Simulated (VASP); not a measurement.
# Pd3As2S8 at 2 levels of theory: results, times and hardware

The system is a crystal of composition Pd3As2S8. A run at the r²SCAN level (13 atoms, 5×5×4 k mesh) needed 24 min in VASP, with 1 MPI rank on an Intel Xeon (Emerald Rapids).

Cell: 13 atoms, space group P-3m1, edges of 6.859, 6.859 and 7.263 Å, angles of 90°, 90° and 120°, 22.76 Å³ per atom. Single point with forces and stress, run with VASP 6.6.1. Settings: plane waves to 500 eV with PAW (As, Pd, S); a 5×5×4 k mesh; no spin polarisation. LDA took 8.3 min with 1 MPI rank on an AMD EPYC (Zen 5). Result: gap 0.95 eV, pressure 6.0 GPa, largest force 4.045 eV/Å.

The forces show that the atoms are well away from equilibrium.

Another cell: 13 atoms, space group P-3m1, edges of 6.851, 6.851 and 7.255 Å, angles of 90°, 90° and 120°, 22.69 Å³ per atom. Single point with forces and stress, computed with VASP 6.6.1. Settings: plane waves to 550 eV with PAW (As, Pd, S); a 5×5×4 k mesh; no spin polarisation. r²SCAN took 24 min with 1 MPI rank on an Intel Xeon (Emerald Rapids). Result: gap 1.37 eV, pressure 9.8 GPa, largest force 4.339 eV/Å.

The forces show that the atoms are well away from equilibrium. The time of r²SCAN includes a first step with PBE, which took 7.9 min.

Each step of the r²SCAN run was launched with `mpirun -np 1 vasp_std > vasp.out`.

Times are wall-clock times, each measured once on a shared host, where other jobs can slow it. Gaps are read on the k mesh, which can miss the band edges. The results hold for the settings shown, and need not be converged.
